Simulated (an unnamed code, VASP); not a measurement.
# The cost of calculations on Ba2SrP2

The system is a periodic cell of composition Ba2SrP2. A relaxation of cell and atoms at the r²SCAN+rVV10 level (5 atoms, 6×6×6 k mesh) needed 2.2 min in the unnamed code, on 2 threads of an AMD EPYC 7R13 (Zen 3).

Starting cell: 5 atoms, edges of 9.038 Å, angles of 142.3°, 142.2° and 54.5°, 55.06 Å³ per atom. Relaxation of cell and atoms, run with the unnamed code. Settings: plane waves to 500 eV with PAW; a 6×6×6 k mesh; no spin polarisation. r²SCAN+rVV10 took 2.2 min on 2 threads of an AMD EPYC 7R13 (Zen 3). Result: relaxed volume 56.74 Å³/atom, gap 0.21 eV.

The cell is the same as at the start above. Single point with forces, stress and fields on a grid, computed with VASP 6.6.1. Settings: plane waves to 500 eV with PAW (Ba_sv, P, Sr_sv); a 6×6×6 k mesh; no spin polarisation; PBEsol. Result: gap 0.01 eV, pressure 0.3 GPa, largest force 0.039 eV/Å.

The r²SCAN+rVV10 run was launched with `dft run input.yaml --threads 2 --pin off --max-ram 29491MiB --backend cpu --events-out ev --progress --plain --runs-dir out`.

Each time is the wall time of a single run on a shared host, where other jobs can slow it. The times of the unnamed code are those of a development build of December 2026. Gaps are read on the k mesh, which can miss the band edges. The results hold for the settings shown, and need not be converged.
